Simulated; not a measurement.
# How long does PBE0 take for Cu2O2?

Cu2O2 has 4 atoms, and is taken here as neutral and with spin multiplicity 3, which need not be its ground state. A run at the PBE0-D4/def2-TZVPD level (176 basis functions) took 23 s, on 4 threads of an Intel Xeon at 2.5 GHz.

Neighbour distances: Cu–Cu 2.54 Å, Cu–O 1.76 to 1.81 Å. Single points, computed with an electronic-structure code. Settings: def2-TZVPD (176 functions); unrestricted; no search from other starts. Hardware for each run: 4 threads of an Intel Xeon at 2.5 GHz.

| Method | Energy (hartree) | Wall time | Notes |
| --- | --- | --- | --- |
| PBE-D4 | −3430.87885 | 6.0 s | started from an earlier run |
| r²SCAN-D4 | −3431.40639 | 15 s | started from an earlier run |
| PBE0-D4 | −3430.82269 | 23 s |  |

No ratio to PBE-D4 is drawn for r²SCAN-D4 or PBE0-D4, because of different settings or a start from an earlier run.

The PBE0-D4 run was launched with `dft run in.yaml --threads 4 --pin off --events-out ev --progress --plain --max-ram 3916MiB`.

Each time is the wall time of a single run on a host shared with other jobs, which makes it rough. The times of the program are those of a development build of December 2026. The results hold for the settings shown, and need not be converged.
